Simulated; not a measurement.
# Timings for C2HGeLi: HF and r²SCAN

C2HGeLi (SMILES [Li][C]#[C][GeH]) has 5 atoms, and is taken here as neutral and with spin multiplicity 1. A run at the r²SCAN-D4/def2-SVP level (74 basis functions) finished in 2.0 s, on 1 thread of an Arm Neoverse V1. Every run below took under ten seconds.

Neighbour distances: Ge–C 1.94 Å, C–C 1.23 Å, Li–C 1.86 Å, Ge–H 1.65 Å. Single points, computed with an electronic-structure code. Hardware for each run: 1 thread of an Arm Neoverse V1.

| Method | Basis | Energy (hartree) | Wall time | Notes |
| --- | --- | --- | --- | --- |
| r²SCAN-D4 | def2-SVP (74 functions) | −2160.85264 | 2.0 s | no search from other starts |
| HF | STO-3G (34 functions) | −2134.33467 | 0.22 s |  |

No ratio is drawn from the two times, since the runs differ in settings.

The r²SCAN-D4/def2-SVP run was launched with `dft run input.yaml --threads 1 --pin off --max-ram 2610MiB --events-out events.jsonl --progress --plain --runs-dir runs`.

Times are wall-clock times, each measured once on a host shared with other jobs, which makes it rough. The times of the program are those of a development build of December 2026. Unless noted, its times include a search for a lower state from other starts. The results hold for the settings shown, and need not be converged.
